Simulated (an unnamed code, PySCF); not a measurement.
Timings for C6H8O2: LDA, CCSD(T) and more

C6H8O2 (SMILES O=C1CCC(=O)CC1) has 16 atoms, and is taken here as neutral and with spin multiplicity 1. A run at the CCSD(T)/def2-TZVPP level (360 basis functions) finished in 11 s in the unnamed code, on one NVIDIA H100 GPU and 2 threads of an AMD EPYC 7R13 (Zen 3).

Neighbour distances: C–O 1.20 Å, C–C 1.51 to 1.52 Å, C–H 1.09 to 1.10 Å. Single points, run with the unnamed code. Hardware for each run: one NVIDIA H100 GPU and 2 threads of an AMD EPYC 7R13 (Zen 3).

Method     Basis                       Energy (hartree)  Correlation energy (hartree)  HOMO–LUMO gap (eV)  Dipole (D)  Wall time  Notes
LDA        def2-TZVPP (360 functions)  −380.82449        –                             3.74                –           1.8 s
BLYP-D4    def2-TZVPP (360 functions)  −383.94944        –                             3.86                –           1.8 s
B97M-V     def2-TZVPP (360 functions)  −384.01982        –                             4.63                –           2.4 s
r²SCAN-D4  def2-TZVPP (360 functions)  −383.84506        –                             4.36                0.03        2.2 s      also forces
BHLYP-D4   def2-TZVPP (360 functions)  −383.84713        –                             9.35                –           3.2 s
HSE06-D4   def2-TZVPP (360 functions)  −383.60419        –                             5.76                –           3.4 s
PBE0-D4    def2-TZVPP (360 functions)  −383.62549        –                             6.55                –           2.9 s
PBE-QIDH   def2-TZVPP (360 functions)  −383.55509        –                             –                   –           2.7 s      8 frozen orbitals
MP2        def2-QZVPP (696 functions)  −383.29392        −1.52974                      –                   –           6.5 s      8 frozen orbitals
RPA@PBE    def2-TZVPP (360 functions)  −383.93321        −2.27161                      –                   –           3.1 s      8 frozen orbitals
CCSD(T)    def2-TZVPP (360 functions)  −383.28317        −1.53592                      –                   –           11 s       8 frozen orbitals

No ratio to LDA/def2-TZVPP is drawn for the higher levels, because of different settings or a GPU on a shared host.

Another geometry was used too. Neighbour distances: C–O 1.20 Å, C–C 1.51 to 1.52 Å, C–H 1.09 Å. NMR calculations with field gradients, run with PySCF 2.14.0 (with in-house routines). Settings: density fitting. Each one ran with 1 thread of an Intel Xeon 6975P-C (Granite Rapids).

Method  Basis                     Mean C shielding (ppm)  Mean H shielding (ppm)  HOMO–LUMO gap (eV)  Notes
B97-D   3-21G (88 functions)      121.3                   30.52                   3.98                also a triplet excitation
PBE0    pcSseg-1 (176 functions)  89.5                    29.13                   6.63                also fields on a grid

The CCSD(T)/def2-TZVPP run was launched with:
    dft run in.yaml --threads 2 --pin off --events-out ev --progress --plain --max-ram 20480MiB --backend cuda --devices 0, --max-vram 18GiB

Each time is the wall time of a single run on a shared host, where other jobs can slow it. Other jobs may have used the GPU too. The times of the unnamed code are those of a development build of December 2026. Unless noted, its times include a search for a lower state from other starts. The results hold for the settings shown, and need not be converged.
